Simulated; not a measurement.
# Timings for CHAlNSe: HF and r²SCAN

CHAlNSe (SMILES N=[C][Al+][Se-]) has 5 atoms, and is taken here as neutral and with spin multiplicity 2. A run at the r²SCAN-D4/def2-SVP level (83 basis functions) needed 6.9 s, on 1 thread of an Arm Neoverse V1.

Neighbour distances: Al–Se 2.19 Å, Al–C 2.00 Å, C–N 1.22 Å, N–H 1.01 Å. Single points, computed with an electronic-structure code. Settings: unrestricted. Each one ran with 1 thread of an Arm Neoverse V1.
- r²SCAN-D4 (def2-SVP, 83 functions; no search from other starts): 6.9 s; energy −2736.88367 hartree
- HF (STO-3G, 38 functions): 1.8 s; energy −2704.21774 hartree

No ratio is drawn from the two times, since the runs differ in settings.

The r²SCAN-D4/def2-SVP run was launched with `dft run input.yaml --threads 1 --pin off --max-ram 2610MiB --events-out events.jsonl --progress --plain --runs-dir runs`.

Each time is the wall time of a single run on a host shared with other jobs, which makes it rough. The times of the program are those of a development build of December 2026. Unless noted, its times include a search for a lower state from other starts. The results hold for the settings shown, and need not be converged.
